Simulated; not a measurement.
# How long does CCSD(T) take for C2H7AlTe?

C2H7AlTe has 11 atoms, and is taken here as neutral and with spin multiplicity 1. A run at the CCSD(T)/def2-TZVPP level (252 basis functions) took 3.5 min, on 4 threads of an Arm Neoverse V1. Every run below took under five minutes.

Neighbour distances include: Al–Te 2.86 Å, C–Te 2.19 Å, Al–C 1.95 to 1.96 Å, Te–H 1.66 Å. Single points, run with an electronic-structure code. Settings: core potential. Each run used 4 threads of an Arm Neoverse V1.

| Method | Basis | Energy (hartree) | Correlation energy (hartree) | HOMO–LUMO gap (eV) | Dipole (D) | Wall time | Notes |
| --- | --- | --- | --- | --- | --- | --- | --- |
| PBE-D4 | def2-TZVPP (252 functions) | −590.65974 | – | 3.74 | 1.44 | 2.9 s | also forces |
| r²SCAN-D4 | def2-TZVPP (252 functions) | −590.94428 | – | 4.17 | 1.45 | 6.0 s | also forces |
| B3LYP-D4 | def2-TZVPP (252 functions) | −591.05010 | – | 5.14 | 1.34 | 6.0 s | also forces |
| PBE0-D4 | def2-TZVPP (252 functions) | −590.71676 | – | 5.57 | – | 3.4 s |  |
| ωB97X-V | def2-TZVPP (252 functions) | −590.83581 | – | 9.70 | – | 9.5 s |  |
| B2PLYP | def2-TZVPP (252 functions) | −590.53973 | – | – | – | 7.0 s | 11 frozen orbitals |
| MP2 | def2-QZVPP (476 functions) | −589.87522 | −1.10077 | – | – | 25 s | 11 frozen orbitals |
| CCSD(T) | def2-TZVPP (252 functions) | −589.72029 | −0.95868 | – | – | 3.5 min | 11 frozen orbitals |

At the same numerical settings on the same kind of machine, r²SCAN-D4/def2-TZVPP took about 2.1 times as long as PBE-D4/def2-TZVPP, and B3LYP-D4/def2-TZVPP about 2.1 times. No ratio to PBE-D4/def2-TZVPP is drawn for the other higher levels, since the runs differ in settings.

The CCSD(T)/def2-TZVPP run was launched with `dft run in.yaml --threads 4 --pin off --events-out ev --progress --plain --max-ram 10444MiB`.

Times are wall-clock times, each measured once on a shared host, where other jobs can slow it. The times of the program are those of a development build of December 2026. Unless noted, its times include a search for a lower state from other starts. The results hold for the settings shown, and need not be converged.
